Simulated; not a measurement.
# What r²SCAN and CCSD(T) cost for Si2H3F2

Si2H3F2 (SMILES F[SiH](F)[SiH2-]) has 7 atoms, and is taken here with a charge of −1 and with spin multiplicity 1. A run at the CCSD(T)/def2-SVPD level (118 basis functions) finished in 10 s, on 2 threads of an Intel Xeon Platinum 8488C (Sapphire Rapids). Every run below took under a minute.

Neighbour distances: Si–Si 2.32 Å, Si–F 1.68 Å, Si–H 1.52 to 1.55 Å. Single points, run with an electronic-structure code. Each run used 2 threads of an Intel Xeon Platinum 8488C (Sapphire Rapids).

| Method | Basis | Energy (hartree) | Correlation energy (hartree) | HOMO–LUMO gap (eV) | Wall time | Notes |
| --- | --- | --- | --- | --- | --- | --- |
| PBE0 | def2-TZVPD (193 functions) | −780.30426 | – | 5.14 | 4.2 s | also forces |
| MP2 | def2-TZVPPD (227 functions) | −779.49631 | −0.76794 | – | 6.3 s | 12 frozen orbitals |
| CCSD(T) | def2-SVPD (118 functions) | −778.94614 | −0.66636 | – | 10 s | 12 frozen orbitals |

No ratio to PBE0/def2-TZVPD is drawn for MP2/def2-TZVPPD or CCSD(T)/def2-SVPD, since the runs differ in settings.

Another geometry was used too. Neighbour distances: Si–Si 2.22 Å, Si–F 1.65 Å, Si–H 1.50 to 1.52 Å. Single point, run with an electronic-structure code. Settings: def2-SVPD (118 functions); no search from other starts. r²SCAN-D4 took 1.4 s on 2 threads of an Intel Xeon Platinum 8488C (Sapphire Rapids). Result: energy −780.15201 hartree, HOMO–LUMO gap 3.90 eV.

The CCSD(T)/def2-SVPD run was launched with `dft run input.yaml --threads 2 --pin off --max-ram 4350MiB --events-out events.jsonl --progress --plain --runs-dir runs`.

Times are wall-clock times, each measured once on a shared host, where other jobs can slow it. The program was a development build of December 2026, and later builds may differ in speed. Unless noted, its times include a search for a lower state from other starts. Results belong to these settings; their convergence is not shown here.
